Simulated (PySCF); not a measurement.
C5H10S at 3 levels of theory: results, times and hardware

C5H10S (SMILES CSC=C(C)C) has 16 atoms, and is taken here as neutral and with spin multiplicity 1. A TDDFT calculation at the PBE0/def2-SVPD level (207 basis functions) needed 28 s in PySCF, on 1 thread of an Arm Neoverse V1. Every run below took under a minute.

Neighbour distances: C–S 1.76 to 1.82 Å, C–C 1.33 to 1.50 Å, C–H 1.08 to 1.09 Å. TDDFT calculations with polarisability, computed with PySCF 2.14.0 (with in-house routines). Settings: density fitting. Each one ran with 1 thread of an Arm Neoverse V1.

Method    Basis                      Lowest singlet excitation (eV)  HOMO–LUMO gap (eV)  Wall time  Notes
PBE0      def2-SVPD (207 functions)  5.02                            6.22                28 s       6 singlets and 2 triplets
mPW1PW91  6-31G (78 functions)       5.74                            6.65                6.9 s      6 singlets and 5 triplets; Tamm–Dancoff
ωB97X-D   6-31++G** (172 functions)  5.12                            8.59                21 s       3 singlets and 2 triplets

No ratio to PBE0/def2-SVPD is drawn for mPW1PW91/6-31G or ωB97X-D/6-31++G**, since the runs differ in settings.

Times are wall-clock times, each measured once on a shared host, where other jobs can slow it. The results hold for the settings shown, and need not be converged.
